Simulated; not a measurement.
# In7Sb7: results and run times by method

In7Sb7 has 14 atoms, and is taken here with a charge of −1 and with spin multiplicity 2. A run at the B2GP-PLYP/def2-SVPD level (448 basis functions) took 43 s, on one NVIDIA H100 GPU and 2 threads of an AMD EPYC 7R13 (Zen 3).

Neighbour distances: Sb–Sb 2.89 Å, In–Sb 2.69 to 3.47 Å, In–In 3.15 to 3.51 Å. Single points, run with an electronic-structure code. Settings: unrestricted; no search from other starts; density fitting; core potential. Each run used one NVIDIA H100 GPU and 2 threads of an AMD EPYC 7R13 (Zen 3).

| Method | Basis | Energy (hartree) | Wall time | Notes |
| --- | --- | --- | --- | --- |
| PBE-D4 | def2-TZVP (700 functions) | −3013.53336 | 7.0 s | started from an earlier run |
| PBE0-D4 | def2-TZVP (700 functions) | −3013.56908 | 17 s |  |
| B2GP-PLYP | def2-SVPD (448 functions) | −3008.45620 | 43 s | 56 frozen orbitals; also forces |

No ratio to PBE-D4/def2-TZVP is drawn for PBE0-D4/def2-TZVP or B2GP-PLYP/def2-SVPD, since the runs differ in settings.

The B2GP-PLYP/def2-SVPD run was launched with `dft run in.yaml --threads 2 --pin off --events-out ev --progress --plain --max-ram 31744MiB --backend cuda --devices 0, --max-vram 18GiB`.

Times are wall-clock times, each measured once on a host shared with other jobs, which makes it rough. Other jobs may have used the GPU too. The program was a development build of December 2026, and later builds may differ in speed. Results belong to these settings; their convergence is not shown here.
